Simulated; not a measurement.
The cost of calculations on C2H10GaOP

C2H10GaOP (SMILES [CH3][Ga-]([CH3])([OH])[PH3+]) has 15 atoms, and is taken here as neutral and with spin multiplicity 1. A run at the CCSD(T)/def2-TZVPP level (323 basis functions) needed 6.5 s, on one NVIDIA H100 GPU and 2 threads of an AMD EPYC 7R13 (Zen 3).

Neighbour distances include: Ga–P 2.67 Å, Ga–O 1.83 Å, Ga–C 1.97 to 1.98 Å, P–H 1.41 to 1.42 Å. Single points, run with an electronic-structure code. Hardware for each run: one NVIDIA H100 GPU and 2 threads of an AMD EPYC 7R13 (Zen 3).

Method      Basis                       Energy (hartree)  Correlation energy (hartree)  HOMO–LUMO gap (eV)  Dipole (D)  Wall time  Notes
LDA         def2-TZVPP (323 functions)  −2418.13584       –                             5.26                –           4.6 s
revPBE-D4   def2-TZVPP (323 functions)  −2423.54573       –                             5.22                –           4.4 s
B97M-V      def2-TZVPP (323 functions)  −2423.29177       –                             5.67                –           4.4 s
r²SCAN-D4   def2-TZVPP (323 functions)  −2423.65004       –                             5.76                2.84        3.0 s      also forces
HSE06-D4    def2-TZVPP (323 functions)  −2423.19639       –                             6.63                –           4.4 s
PBE0-D4     def2-TZVPP (323 functions)  −2423.21379       –                             7.41                –           6.0 s
r²SCANh-D4  def2-TZVPP (323 functions)  −2423.63003       –                             6.57                –           4.2 s
PBE-QIDH    def2-TZVPP (323 functions)  −2422.76597       –                             –                   –           3.8 s      17 frozen orbitals
MP2         def2-QZVPP (630 functions)  −2421.89385       −1.32089                      –                   –           8.6 s      17 frozen orbitals
RPA@PBE     def2-TZVPP (323 functions)  −2422.12232       −1.68684                      –                   –           33 s       17 frozen orbitals
CCSD(T)     def2-TZVPP (323 functions)  −2421.62432       −1.10914                      –                   –           6.5 s      17 frozen orbitals

No ratio to LDA/def2-TZVPP is drawn for the higher levels, because of different settings or a GPU on a shared host. A busy host probably lengthened several of these runs.

The CCSD(T)/def2-TZVPP run was launched with:
    dft run in.yaml --threads 2 --pin off --events-out ev --progress --plain --max-ram 32768MiB --backend cuda --devices 0, --max-vram 18GiB

Each time is the wall time of a single run on a shared host, where other jobs can slow it. Other jobs may have used the GPU too. The times of the program are those of a development build of December 2026. Unless noted, its times include a search for a lower state from other starts. The results hold for the settings shown, and need not be converged.
